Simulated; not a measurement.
# How long does CCSD(T) take for Cu3H3?

Cu3H3 has 6 atoms, and is taken here as neutral and with spin multiplicity 1. A run at the CCSD(T)/def2-TZVP level (153 basis functions) took 11 s, on 4 threads of an Intel Xeon 6975P-C (Granite Rapids), building on an earlier run. Every run below took under a minute.

Neighbour distances: Cu–Cu 2.34 to 2.40 Å, Cu–H 1.52 to 1.67 Å. Single points, run with an electronic-structure code. Settings: def2-TZVP (153 functions); no search from other starts; started from an earlier run. Hardware for each run: 4 threads of an Intel Xeon 6975P-C (Granite Rapids).

| Method | Energy (hartree) | Correlation energy (hartree) | HOMO–LUMO gap (eV) | Dipole (D) | Wall time | Notes |
| --- | --- | --- | --- | --- | --- | --- |
| PBE-D4 | −4922.65145 | – | 2.07 | 4.18 | 1.1 s | also forces |
| B97M-V | −4922.35414 | – | 2.21 | – | 3.1 s |  |
| r²SCAN-D4 | −4923.33574 | – | 2.24 | – | 1.7 s |  |
| HSE06-D4 | −4922.60615 | – | 2.86 | – | 1.6 s |  |
| PBE0-D4 | −4922.61540 | – | 3.58 | – | 1.8 s |  |
| CCSD(T) | −4919.72341 | −1.29869 | – | – | 11 s | 27 frozen orbitals |

No ratio to PBE-D4 is drawn for the higher levels, since the runs differ in settings.

The CCSD(T) run was launched with `dft run in.yaml --threads 4 --pin off --events-out ev --progress --plain --max-ram 3916MiB`.

Each time is the wall time of a single run on a shared host, where other jobs can slow it. The program was a development build of December 2026, and later builds may differ in speed. The results hold for the settings shown, and need not be converged.
